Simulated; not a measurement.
# What BLYP and CCSD(T) cost for C2H7BGaN

C2H7BGaN has 12 atoms, and is taken here as neutral and with spin multiplicity 1. A run at the CCSD(T)/def2-TZVPP level (270 basis functions) needed 74 s, on 4 threads of an Intel Xeon 6975P-C (Granite Rapids). Every run below took under five minutes.

Neighbour distances include: Ga–C 2.32 Å, Ga–B 2.17 Å, C–N 1.26 to 1.38 Å, B–C 1.48 Å. Single points, computed with an electronic-structure code. Each one ran with 4 threads of an Intel Xeon 6975P-C (Granite Rapids).

| Method | Basis | Energy (hartree) | Correlation energy (hartree) | HOMO–LUMO gap (eV) | Dipole (D) | Wall time | Notes |
| --- | --- | --- | --- | --- | --- | --- | --- |
| BLYP-D4 | def2-TZVPP (270 functions) | −2084.89165 | – | 3.23 | – | 1.6 s |  |
| revPBE-D4 | def2-TZVPP (270 functions) | −2084.71772 | – | 3.31 | – | 1.6 s |  |
| B97M-V | def2-TZVPP (270 functions) | −2084.51271 | – | 3.68 | – | 5.5 s |  |
| r²SCAN-D4 | def2-TZVPP (270 functions) | −2084.76670 | – | 3.67 | 1.41 | 3.1 s | also forces |
| CAM-B3LYP-D4 | def2-TZVPP (270 functions) | −2084.90514 | – | 7.30 | – | 2.8 s |  |
| HSE06-D4 | def2-TZVPP (270 functions) | −2084.41501 | – | 4.37 | – | 3.0 s |  |
| PBE0-D4 | def2-TZVPP (270 functions) | −2084.42575 | – | 5.13 | – | 2.2 s |  |
| B2PLYP | def2-TZVPP (270 functions) | −2084.35906 | – | – | – | 4.1 s | 13 frozen orbitals |
| MP2 | def2-QZVPP (527 functions) | −2083.39068 | −1.17071 | – | – | 27 s | 13 frozen orbitals |
| RPA@PBE | def2-TZVPP (270 functions) | −2083.54996 | −1.45259 | – | – | 3.8 s | 13 frozen orbitals |
| CCSD(T) | def2-TZVPP (270 functions) | −2083.13034 | −0.95808 | – | – | 74 s | 13 frozen orbitals |

On like hardware and at like settings, B2PLYP/def2-TZVPP took about 2.6 times as long as BLYP-D4/def2-TZVPP, RPA@PBE/def2-TZVPP about 2.3 times and CCSD(T)/def2-TZVPP about 46 times. No ratio to BLYP-D4/def2-TZVPP is drawn for r²SCAN-D4/def2-TZVPP or MP2/def2-QZVPP, since the runs differ in settings.

The CCSD(T)/def2-TZVPP run was launched with `dft run in.yaml --threads 4 --pin off --events-out ev --progress --plain --max-ram 10444MiB`.

Times are wall-clock times, each measured once on a host shared with other jobs, which makes it rough. The program was a development build of December 2026, and later builds may differ in speed. Unless noted, its times include a search for a lower state from other starts. The results hold for the settings shown, and need not be converged.
